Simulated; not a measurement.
# Hf32O64F at 3 levels of theory: results, times and hardware

The system is a supercell of composition Hf32O64F with a charge of −1 per cell. A run at the HSE06 level (97 atoms, 1×1×1 k mesh) finished in 30 s, on one NVIDIA H100 GPU and 4 threads of an AMD EPYC 7R13 (Zen 3). Every run below took under a minute.

Cell: 97 atoms, edges of 10.323, 10.425 and 10.705 Å, angles of 90°, 99.7° and 90°, 11.71 Å³ per atom. Single points with forces, run with an electronic-structure code. Settings: no spin polarisation. Each run used one NVIDIA H100 GPU and 4 threads of an AMD EPYC 7R13 (Zen 3).
- PBE (plane waves to 420 eV with PAW (an earlier set); 1×1×1 shifted mesh): 3.6 s; gap 4.19 eV, largest force 0.021 eV/Å
- r²SCAN (plane waves to 500 eV with PAW (an earlier set); 1×1×1 mesh): 5.6 s; gap 4.53 eV, largest force 0.146 eV/Å
- HSE06 (plane waves to 420 eV with PAW (an earlier set); 1×1×1 mesh): 30 s; gap 5.66 eV, largest force 0.228 eV/Å

No ratio to PBE is drawn for r²SCAN or HSE06, since the runs differ in settings.

Each time is the wall time of a single run on a shared host, where other jobs can slow it. Other jobs may have used the GPU too. The times of the program are those of a development build of December 2026. Gaps lie between the cell's highest filled and lowest empty level on the k mesh. Results belong to these settings; their convergence is not shown here.
